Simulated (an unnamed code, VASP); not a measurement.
The cost of calculations on Li4Br3Cl

The system is a periodic cell of composition Li4Br3Cl. A run at the HSE06 level (64 atoms, 1×1×1 k mesh) needed 5.8 min in VASP, on one NVIDIA H100 GPU and 4 MPI ranks on an AMD EPYC 7R13 (Zen 3).

Cell: 64 atoms, space group P1, edges of 10.661 Å, angles of 90°, 18.93 Å³ per atom. Single point with forces, stress and fields on a grid, computed with VASP 6.6.1. Settings: plane waves to 650 eV with PAW (Br, Cl, Li_sv); a 1×1×1 k mesh; no spin polarisation. HSE06 (PRECFOCK = Fast) took 5.8 min on one NVIDIA H100 GPU and 4 MPI ranks on an AMD EPYC 7R13 (Zen 3). Result: gap 6.53 eV, pressure 1.2 GPa, largest force 0.023 eV/Å.

The time of HSE06 includes a first step with PBE, which took 1.8 min. A busy host probably lengthened the run of HSE06.

Starting cell: 64 atoms, space group P1, edges of 10.650 Å, angles of 90°, 18.87 Å³ per atom. Relaxation of the atoms and part of the cell, run with the unnamed code. Further output: populations. Settings: plane waves to 420 eV with PAW; a 1×1×1 shifted k mesh; no spin polarisation; symmetry off; PBEsol. Result: relaxed volume 18.93 Å³/atom, gap 5.65 eV.

Each step of the HSE06 run was launched with:
    mpirun -np 4 vasp_gam > vasp.out

Each time is the wall time of a single run on a shared host, where other jobs can slow it. Other jobs may have used the GPU too. The unnamed code was a development build of December 2026. Gaps are read on the k mesh, which can miss the band edges. The results hold for the settings shown, and need not be converged.
